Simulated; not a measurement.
# What r²SCAN and PBE0 cost for CH7AlN

CH7AlN (SMILES [CH3][AlH][NH3+]) has 10 atoms, and is taken here with a charge of +1 and with spin multiplicity 3, which need not be its ground state. A run at the PBE0/def2-TZVPD level (180 basis functions) needed 12 s, on 1 thread of an AMD EPYC 7R43 (Zen 3). Every run below took under a minute.

Neighbour distances include: Al–N 2.02 Å, Al–C 1.92 Å, Al–H 1.56 Å, N–H 1.03 Å. Single point, computed with an electronic-structure code. Settings: def2-TZVPD (180 functions); unrestricted. PBE0 took 12 s on 1 thread of an AMD EPYC 7R43 (Zen 3). Result: energy −338.91040 hartree.

Another geometry was used too. Neighbour distances include: Al–N 2.03 Å, Al–C 1.95 Å, Al–H 1.53 Å, N–H 1.03 Å. Single point, run with an electronic-structure code. Settings: def2-SVP (81 functions); unrestricted; no search from other starts. r²SCAN-D4 took 2.9 s on 1 thread of an AMD EPYC 7R43 (Zen 3). Result: energy −338.86197 hartree.

The PBE0/def2-TZVPD run was launched with `dft run input.yaml --threads 1 --pin off --max-ram 2610MiB --events-out events.jsonl --progress --plain --runs-dir runs`.

Each time is the wall time of a single run on a shared host, where other jobs can slow it. The times of the program are those of a development build of December 2026. Unless noted, its times include a search for a lower state from other starts. Results belong to these settings; their convergence is not shown here.
